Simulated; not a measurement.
# Timings for WHO2Cl3: LDA, CCSD(T) and more

WHO2Cl3 (SMILES [O]=[W]([OH])([Cl])([Cl])[Cl]) has 7 atoms, and is taken here as neutral and with spin multiplicity 1. A run at the CCSD(T)/def2-TZVPP level (258 basis functions) took 8.8 min, on 4 threads of an Arm Neoverse V1. Every run below took under ten minutes.

Neighbour distances: W–Cl 2.30 Å, W–O 1.67 to 1.87 Å, O–H 0.96 Å. Single points, computed with an electronic-structure code. Settings: core potential. Hardware for each run: 4 threads of an Arm Neoverse V1.

| Method | Basis | Energy (hartree) | Correlation energy (hartree) | HOMO–LUMO gap (eV) | Dipole (D) | Wall time | Notes |
| --- | --- | --- | --- | --- | --- | --- | --- |
| LDA | def2-TZVPP (258 functions) | −1593.51471 | – | 2.57 | – | 2.2 s |  |
| BLYP-D4 | def2-TZVPP (258 functions) | −1599.11007 | – | 2.59 | – | 3.6 s |  |
| B97M-V | def2-TZVPP (258 functions) | −1598.71699 | – | 3.08 | – | 14 s |  |
| r²SCAN-D4 | def2-TZVPP (258 functions) | −1599.00701 | – | 2.96 | 2.75 | 9.0 s | also forces |
| CAM-B3LYP-D4 | def2-TZVPP (258 functions) | −1599.05368 | – | 7.00 | – | 6.5 s |  |
| HSE06-D4 | def2-TZVPP (258 functions) | −1598.46349 | – | 3.87 | – | 6.5 s |  |
| PBE0-D4 | def2-TZVPP (258 functions) | −1598.49341 | – | 4.64 | – | 6.0 s |  |
| PBE-QIDH | def2-TZVPP (258 functions) | −1598.11866 | – | – | – | 10 s | 17 frozen orbitals |
| MP2 | def2-QZVPP (435 functions) | −1597.27907 | −1.73230 | – | – | 24 s | 17 frozen orbitals |
| RPA@PBE | def2-TZVPP (258 functions) | −1597.71568 | −2.32321 | – | – | 10 s | 17 frozen orbitals |
| CCSD(T) | def2-TZVPP (258 functions) | −1597.13561 | −1.63541 | – | – | 8.8 min | 17 frozen orbitals |

On like hardware and at like settings, PBE-QIDH/def2-TZVPP took about 4.5 times as long as LDA/def2-TZVPP, RPA@PBE/def2-TZVPP about 4.5 times and CCSD(T)/def2-TZVPP about 240 times. No ratio to LDA/def2-TZVPP is drawn for r²SCAN-D4/def2-TZVPP or MP2/def2-QZVPP, since the runs differ in settings.

The CCSD(T)/def2-TZVPP run was launched with `dft run in.yaml --threads 4 --pin off --events-out ev --progress --plain --max-ram 11315MiB`.

Each time is the wall time of a single run on a shared host, where other jobs can slow it. The program was a development build of December 2026, and later builds may differ in speed. Unless noted, its times include a search for a lower state from other starts. Results belong to these settings; their convergence is not shown here.
